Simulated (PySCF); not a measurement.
# The cost of calculations on C4H8OS2

C4H8OS2 (SMILES CS(=O)C1CC1S) has 15 atoms, and is taken here as neutral and with spin multiplicity 1. A TDDFT calculation at the PBE0/def2-SVPD level (221 basis functions) needed 41 s in PySCF, on 1 thread of an Intel Xeon Platinum 8488C (Sapphire Rapids). Every run below took under a minute.

Neighbour distances include: S–O 1.46 Å, C–S 1.80 to 1.85 Å, C–C 1.49 Å, S–H 1.33 Å. TDDFT calculations with polarisability, computed with PySCF 2.14.0 (with in-house routines). Settings: density fitting. Hardware for each run: 1 thread of an Intel Xeon Platinum 8488C (Sapphire Rapids).

| Method | Basis | Lowest singlet excitation (eV) | HOMO–LUMO gap (eV) | Wall time | Notes |
| --- | --- | --- | --- | --- | --- |
| B97-2 | 6-311G** (190 functions) | 5.35 | 6.48 | 26 s | 1 singlet; continuum solvent, chloroform |
| PBE0 | def2-SVPD (221 functions) | 5.24 | 6.55 | 41 s | 6 singlets and 2 triplets |

No cost ratio is given, since the runs differ in settings.

Times are wall-clock times, each measured once on a host shared with other jobs, which makes it rough. The results hold for the settings shown, and need not be converged.
